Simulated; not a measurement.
# C7H19AlO at 8 levels of theory: results, times and hardware

C7H19AlO has 28 atoms, and is taken here as neutral and with spin multiplicity 1. A run at the CCSD(T)/def2-TZVPP level took 71 s, on one NVIDIA H100 GPU and 4 threads of an AMD EPYC 7R13 (Zen 3). Every run below took under five minutes.

Neighbour distances include: Al–O 2.02 Å, Al–C 1.98 to 2.00 Å, C–O 1.42 Å, C–C 1.53 Å. Single points, run with an electronic-structure code. Settings: def2-TZVPP. Each one ran with one NVIDIA H100 GPU and 4 threads of an AMD EPYC 7R13 (Zen 3).

| Method | Energy (hartree) | Dipole (D) | Wall time | Notes |
| --- | --- | --- | --- | --- |
| PBE-D4 | −595.39178 | 3.86 | 2.4 s | also forces |
| r²SCAN-D4 | −595.76125 | 3.96 | 3.0 s | also forces |
| B3LYP-D4 | −596.07786 | 4.00 | 3.1 s | also forces |
| PBE0-D4 | −595.47140 | 3.96 | 2.8 s | also forces |
| ωB97M-V | −595.78285 | 4.02 | 4.2 s | also forces |
| PBE-QIDH | −595.32165 | – | 3.2 s |  |
| MP2 | −594.65511 | – | 2.6 s |  |
| CCSD(T) | −594.81878 | – | 71 s |  |

No ratio to PBE-D4 is drawn for the higher levels, because of different settings or a GPU on a shared host. A busy host probably lengthened the run of CCSD(T).

Times are wall-clock times, each measured once on a host shared with other jobs, which makes it rough. Other jobs may have used the GPU too. The program was a development build of December 2026, and later builds may differ in speed. Unless noted, its times include a search for a lower state from other starts. The results hold for the settings shown, and need not be converged.
